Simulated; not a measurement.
# CH4SSeSi at 8 levels of theory: results, times and hardware

CH4SSeSi (SMILES S=C[SiH2][SeH]) has 8 atoms, and is taken here as neutral and with spin multiplicity 1. A run at the CCSD(T)/def2-TZVPP level (219 basis functions) needed 98 s, on 4 threads of an Arm Neoverse V1. Every run below took under five minutes.

Neighbour distances include: Si–Se 2.28 Å, C–S 1.61 Å, Si–C 1.88 Å, Se–H 1.47 Å. Single points, computed with an electronic-structure code. Each run used 4 threads of an Arm Neoverse V1.

| Method | Basis | Energy (hartree) | Correlation energy (hartree) | HOMO–LUMO gap (eV) | Dipole (D) | Wall time | Notes |
| --- | --- | --- | --- | --- | --- | --- | --- |
| PBE-D4 | def2-TZVPP (219 functions) | −3129.05346 | – | 1.50 | 1.68 | 2.6 s | also forces |
| r²SCAN-D4 | def2-TZVPP (219 functions) | −3129.69311 | – | 1.78 | 1.81 | 4.9 s | also forces |
| PBE0-D4 | def2-TZVPP (219 functions) | −3129.19246 | – | 3.59 | – | 3.2 s |  |
| ωB97M-V | def2-TZVPP (219 functions) | −3129.58099 | – | 7.92 | 1.64 | 13 s | also forces |
| ωB97X-V | def2-TZVPP (219 functions) | −3129.43954 | – | 8.13 | – | 8.5 s |  |
| B2PLYP | def2-TZVPP (219 functions) | −3129.11883 | – | – | – | 6.0 s | 20 frozen orbitals |
| MP2 | def2-QZVPP (406 functions) | −3127.67054 | −1.06262 | – | – | 21 s | 20 frozen orbitals |
| CCSD(T) | def2-TZVPP (219 functions) | −3127.34135 | −0.80274 | – | – | 98 s | 20 frozen orbitals |

On like hardware and at like settings, r²SCAN-D4/def2-TZVPP took about 1.9 times as long as PBE-D4/def2-TZVPP, and ωB97M-V/def2-TZVPP about 4.8 times. No ratio to PBE-D4/def2-TZVPP is drawn for the other higher levels, since the runs differ in settings.

The CCSD(T)/def2-TZVPP run was launched with `dft run in.yaml --threads 4 --pin off --events-out ev --progress --plain --max-ram 10444MiB`.

Each time is the wall time of a single run on a shared host, where other jobs can slow it. The program was a development build of December 2026, and later builds may differ in speed. Unless noted, its times include a search for a lower state from other starts. Results belong to these settings; their convergence is not shown here.
